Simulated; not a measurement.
# How long does r²SCAN take for Al2SiH4ClF?

Al2SiH4ClF (SMILES [F][AlH2+]12[SiH-][AlH-]1[Cl+]2) has 9 atoms, and is taken here as neutral and with spin multiplicity 1. A run at the r²SCAN-D4/def2-SVP level (106 basis functions) took 3.3 s, on 1 thread of an Intel Xeon 6975P-C (Granite Rapids).

Neighbour distances include: Al–Cl 2.15 to 2.22 Å, Al–Si 2.40 to 2.76 Å, Al–Al 2.75 Å, Al–F 1.65 Å. Single points, computed with an electronic-structure code. Hardware for each run: 1 thread of an Intel Xeon 6975P-C (Granite Rapids).

| Method | Basis | Energy (hartree) | HOMO–LUMO gap (eV) | Wall time | Notes |
| --- | --- | --- | --- | --- | --- |
| r²SCAN-D4 | def2-SVP (106 functions) | −1336.23161 | 2.02 | 3.3 s | no search from other starts |
| HF | STO-3G (45 functions) | −1318.58502 | – | 0.42 s |  |

No cost ratio is given, since the runs differ in settings.

The r²SCAN-D4/def2-SVP run was launched with `dft run input.yaml --threads 1 --pin off --max-ram 2610MiB --events-out events.jsonl --progress --plain --runs-dir runs`.

Times are wall-clock times, each measured once on a shared host, where other jobs can slow it. The program was a development build of December 2026, and later builds may differ in speed. Unless noted, its times include a search for a lower state from other starts. The results hold for the settings shown, and need not be converged.
